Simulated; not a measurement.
# How long does PBE0 take for Al8N7H22?

Al8N7H22 has 37 atoms, and is taken here as neutral and with spin multiplicity 2. A run at the PBE0-D4/def2-TZVP level (645 basis functions) finished in 8.6 s, on one NVIDIA H100 GPU and 2 threads of an AMD EPYC 7R13 (Zen 3). Every run below took under a minute.

Neighbour distances: Al–N 1.91 to 1.98 Å, Al–H 1.61 to 1.64 Å, N–H 1.03 to 1.04 Å. Single points, run with an electronic-structure code. Settings: def2-TZVP (645 functions); unrestricted; no search from other starts; density fitting. Hardware for each run: one NVIDIA H100 GPU and 2 threads of an AMD EPYC 7R13 (Zen 3).

| Method | Energy (hartree) | Wall time | Notes |
| --- | --- | --- | --- |
| PBE-D4 | −2335.20609 | 7.5 s | started from an earlier run |
| PBE0-D4 | −2335.41340 | 8.6 s |  |
| ωB97M-V | −2336.43831 | 27 s | started from an earlier run |

No ratio to PBE-D4 is drawn for PBE0-D4 or ωB97M-V, because of different settings or a start from an earlier run.

The PBE0-D4 run was launched with `dft run in.yaml --threads 2 --pin off --events-out ev --progress --plain --max-ram 20480MiB --backend cuda --devices 0, --max-vram 18GiB`.

Times are wall-clock times, each measured once on a shared host, where other jobs can slow it. Other jobs may have used the GPU too. The times of the program are those of a development build of December 2026. Results belong to these settings; their convergence is not shown here.
